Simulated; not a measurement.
# Timings for NbS4: PBE, PBE0 and more

NbS4 has 5 atoms, and is taken here with a charge of +1 and with spin multiplicity 1. A run at the PBE0-D4/def2-TZVP level (188 basis functions) finished in 3.5 s, on 4 threads of an Arm Neoverse V2.

Neighbour distances: Nb–S 2.14 to 2.59 Å, S–S 2.12 Å. Single points, computed with an electronic-structure code. Settings: def2-TZVP (188 functions); no search from other starts; core potential. Each one ran with 4 threads of an Arm Neoverse V2.
- PBE-D4 (started from an earlier run): 2.1 s; energy −1649.03335 hartree, HOMO–LUMO gap 1.79 eV
- r²SCAN-D4 (started from an earlier run): 5.5 s; energy −1649.58555 hartree, HOMO–LUMO gap 2.05 eV
- PBE0-D4: 3.5 s; energy −1649.08945 hartree, HOMO–LUMO gap 3.53 eV

No ratio to PBE-D4 is drawn for r²SCAN-D4 or PBE0-D4, because of different settings or a start from an earlier run.

The PBE0-D4 run was launched with `dft run in.yaml --threads 4 --pin off --events-out ev --progress --plain --max-ram 4787MiB`.

Each time is the wall time of a single run on a host shared with other jobs, which makes it rough. The program was a development build of December 2026, and later builds may differ in speed. Results belong to these settings; their convergence is not shown here.
